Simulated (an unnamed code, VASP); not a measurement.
# What HSE06 cost for Cs8Pb8AsI23

The system is a supercell of composition Cs8Pb8AsI23. A run at the HSE06 level (40 atoms, 1×1×1 shifted k mesh) finished in 12 min in VASP, with 8 MPI ranks on an Intel Xeon Platinum 8488C (Sapphire Rapids).

Cell: 40 atoms, edges of 12.510 Å, angles of 90°, 48.95 Å³ per atom. Single point with forces, stress and populations, run with VASP 6.6.1. Settings: plane waves to 400 eV with PAW (As, Cs_sv, I, Pb_d); a 1×1×1 shifted k mesh; spin-polarised; symmetry off. HSE06 (PRECFOCK = Fast) took 12 min with 8 MPI ranks on an Intel Xeon Platinum 8488C (Sapphire Rapids). Result: gap 1.81 eV, pressure 0.2 GPa, largest force 0.080 eV/Å, net moment 2.00 μB.

The time of HSE06 includes a first step with PBE, which took 2.1 min.

Starting cell: 40 atoms, edges of 12.510 Å, angles of 90°, 48.95 Å³ per atom. Its atoms' positions may differ from those above. Relaxation of the atoms, run with the unnamed code. Further output: populations. Settings: plane waves to 420 eV with PAW; a 1×1×1 shifted k mesh; spin-polarised; symmetry off. PBEsol result: gap 0.87 eV, net moment 2.00 μB.

Each step of the HSE06 run was launched with `mpirun -np 8 vasp_std > vasp.out`.

Each time is the wall time of a single run on a host shared with other jobs, which makes it rough. The unnamed code was a development build of December 2026. Gaps lie between the cell's highest filled and lowest empty level on the k mesh. Results belong to these settings; their convergence is not shown here.
